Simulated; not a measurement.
# C2HSi: results and run times by method

C2HSi has 4 atoms, and is taken here with a charge of −1 and with spin multiplicity 1. A run at the CCSD(T)/def2-TZVPPD level (139 basis functions) took 6.0 s, on 2 threads of an Intel Xeon Platinum 8259CL (Cascade Lake). Every run below took under ten seconds.

Neighbour distances: Si–C 1.79 to 1.92 Å, C–C 1.36 Å, C–H 1.09 Å. Single points, computed with an electronic-structure code. Settings: def2-TZVPPD (139 functions). Each one ran with 2 threads of an Intel Xeon Platinum 8259CL (Cascade Lake).
- PBE-D4: 1.8 s; energy −365.99048 hartree
- r²SCAN-D4: 2.5 s; energy −366.15632 hartree
- B3LYP-D4: 1.9 s; energy −366.25859 hartree
- PBE0-D4: 1.7 s; energy −366.01488 hartree, HOMO–LUMO gap 3.19 eV
- ωB97M-V: 4.3 s; energy −366.18840 hartree
- CCSD(T) (7 frozen orbitals): 6.0 s; energy −365.61340 hartree, correlation energy −0.46295 hartree

With matching settings and hardware, r²SCAN-D4 took about 1.4 times as long as PBE-D4, ωB97M-V about 2.4 times and CCSD(T) about 3.3 times. The highest filled level lies above zero in at least one run, where the extra charge is then held only by the finite basis.

The CCSD(T) run was launched with `dft run in.yaml --threads 2 --pin off --events-out ev --progress --plain --max-ram 4352MiB`.

Times are wall-clock times, each measured once on a host shared with other jobs, which makes it rough. The times of the program are those of a development build of December 2026. Unless noted, its times include a search for a lower state from other starts. Results belong to these settings; their convergence is not shown here.
